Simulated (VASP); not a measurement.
# InAl5As5P: results and run times by method

The system is an interface cell of composition InAl5As5P. A run at the HSE06 level (12 atoms, 4×4×1 k mesh) took 12 min in VASP, with 4 MPI ranks on an Intel Xeon Platinum 8375C (Ice Lake).

Cell: 12 atoms, edges of 4.156, 4.156 and 16.550 Å, angles of 90°. Single points with forces and stress, run with VASP 6.6.1. Settings: plane waves to 400 eV with PAW (Al, As, In_d, P); no spin polarisation.

| Method | k mesh | Gap (eV) | Largest force (eV/Å) | Wall time | Hardware | Notes |
| --- | --- | --- | --- | --- | --- | --- |
| PBEsol | 6×6×1 | 1.15 | 0.020 | 2.1 min | 1 MPI rank, Intel Xeon (Emerald Rapids) |  |
| HSE06 | 4×4×1 | 1.86 | 0.041 | 12 min | 4 MPI ranks, Intel Xeon Platinum 8375C (Ice Lake) | PRECFOCK = Fast |

No cost ratio is given, since the runs differ in hardware and settings. The time of HSE06 includes a first step with PBE, which took 36 s.

Each step of the HSE06 run was launched with `mpirun -np 4 vasp_std > vasp.out`.

Times are wall-clock times, each measured once on a shared host, where other jobs can slow it. Gaps lie between the cell's highest filled and lowest empty level on the k mesh. Results belong to these settings; their convergence is not shown here.
